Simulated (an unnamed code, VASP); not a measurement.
# Ba2AsP3 at 2 levels of theory: results, times and hardware

The system is a crystal of composition Ba2AsP3. A relaxation of cell and atoms at the r²SCAN+rVV10 level (6 atoms, 4×4×6 k mesh) finished in 81 s in the unnamed code, on 2 threads of an Intel Xeon Platinum 8488C (Sapphire Rapids).

Starting cell: 6 atoms, space group Immm, edges of 6.565, 6.565 and 4.935 Å, angles of 112.1°, 112.1° and 54.9°, 26.25 Å³ per atom. Relaxation of cell and atoms, run with the unnamed code. Settings: plane waves to 500 eV with PAW; a 4×4×6 k mesh; no spin polarisation. r²SCAN+rVV10 took 81 s on 2 threads of an Intel Xeon Platinum 8488C (Sapphire Rapids). Result: relaxed volume 27.19 Å³/atom, no gap.

The cell is the same as at the start above. Single point with forces and stress, run with VASP 6.6.1. Settings: plane waves to 500 eV with PAW (As, Ba_sv, P); a 4×4×6 k mesh; no spin polarisation; PBEsol with 1 MPI rank on an AMD EPYC (Zen 5). Result: no gap, pressure 0.7 GPa, largest force 0.070 eV/Å.

The r²SCAN+rVV10 run was launched with `dft run input.yaml --threads 2 --pin off --max-ram 2211MiB --backend cpu --events-out ev --progress --plain --runs-dir out`.

Each time is the wall time of a single run on a host shared with other jobs, which makes it rough. The times of the unnamed code are those of a development build of December 2026. The results hold for the settings shown, and need not be converged.
